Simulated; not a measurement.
# Timings for C6H12N2O: PBE, CCSD(T) and more

C6H12N2O has 21 atoms, and is taken here with a charge of +1 and with spin multiplicity 2. A run at the CCSD(T)/def2-TZVPP level (447 basis functions) took 6.6 min, on one NVIDIA H100 GPU and 5 threads of an AMD EPYC 7R13 (Zen 3). Every run below took under ten minutes.

Neighbour distances include: C–O 1.35 to 1.42 Å, C–N 1.27 to 1.45 Å, C–C 1.35 to 1.44 Å, N–H 1.01 Å. Single points, run with an electronic-structure code. Settings: unrestricted. Each run used one NVIDIA H100 GPU and 5 threads of an AMD EPYC 7R13 (Zen 3).

| Method | Basis | Energy (hartree) | Correlation energy (hartree) | Wall time | Notes |
| --- | --- | --- | --- | --- | --- |
| PBE-D4 | def2-TZVPP (447 functions) | −419.91123 | – | 22 s |  |
| r²SCAN-D4 | def2-TZVPP (447 functions) | −420.18401 | – | 24 s |  |
| B3LYP-D4 | def2-TZVPP (447 functions) | −420.45146 | – | 18 s |  |
| PBE0-D4 | def2-TZVPP (447 functions) | −419.93445 | – | 18 s |  |
| ωB97M-V | def2-TZVPP (447 functions) | −420.23038 | – | 19 s |  |
| B2PLYP | def2-TZVPP (447 functions) | −420.05709 | – | 20 s | 9 frozen orbitals |
| MP2 | def2-QZVPP (873 functions) | −419.51933 | −1.68355 | 24 s | 9 frozen orbitals |
| CCSD(T) | def2-TZVPP (447 functions) | −419.54560 | −1.72869 | 6.6 min | 9 frozen orbitals |

No ratio to PBE-D4/def2-TZVPP is drawn for the higher levels, because of different settings or searches for a lower state. ⟨S²⟩ of the unrestricted determinant reaches 1.00, against 0.75 for a pure spin state. A busy host probably lengthened several of these runs.

The CCSD(T)/def2-TZVPP run was launched with `dft run in.yaml --threads 5 --pin off --events-out ev --progress --plain --max-ram 66560MiB --backend cuda --devices 0, --max-vram 37GiB`.

Each time is the wall time of a single run on a host shared with other jobs, which makes it rough. Other jobs may have used the GPU too. The program was a development build of December 2026, and later builds may differ in speed. Unless noted, its times include a search for a lower state from other starts. Results belong to these settings; their convergence is not shown here.
